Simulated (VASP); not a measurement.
# What PBE and r²SCAN cost for Sr3In

The system is a crystal of composition Sr3In. A run at the r²SCAN level (4 atoms, 8×8×8 k mesh) finished in 3.8 min in VASP, with 1 MPI rank on an Intel Xeon 6975P-C (Granite Rapids). Every run below took under five minutes.

Cell: 4 atoms, space group Fm-3m, edges of 6.130 Å, angles of 60°, 40.72 Å³ per atom. Single points, computed with VASP 6.6.1. Settings: no spin polarisation.

| Method | Basis | k mesh | Gap (eV) | Pressure (GPa) | Wall time | Hardware |
| --- | --- | --- | --- | --- | --- | --- |
| LDA | PAW (In_d, Sr_sv), 500 eV | 5×5×5 | none | −2.2 | 48 s | 1 MPI rank, AMD EPYC 7R13 (Zen 3) |
| PBE-D4 | PAW (In_d, Sr_sv), 520 eV | 4×4×4 | none | −0.5 | 28 s | 1 MPI rank, Intel Xeon 6975P-C (Granite Rapids) |

No cost ratio is given, since the runs differ in hardware and settings. A busy host probably lengthened the run of LDA.

Another cell: 4 atoms, space group Fm-3m, edges of 5.970 Å, angles of 60°, 37.61 Å³ per atom. Single point, computed with VASP 6.6.1. Settings: plane waves to 520 eV with PAW (In_d, Sr_sv); an 8×8×8 k mesh; no spin polarisation. r²SCAN took 3.8 min with 1 MPI rank on an Intel Xeon 6975P-C (Granite Rapids). Result: no gap, pressure 1.3 GPa.

The time of r²SCAN includes a first step with PBE, which took 44 s.

Each step of the r²SCAN run was launched with `mpirun -np 1 vasp_std > vasp.out`.

Times are wall-clock times, each measured once on a host shared with other jobs, which makes it rough. The results hold for the settings shown, and need not be converged.
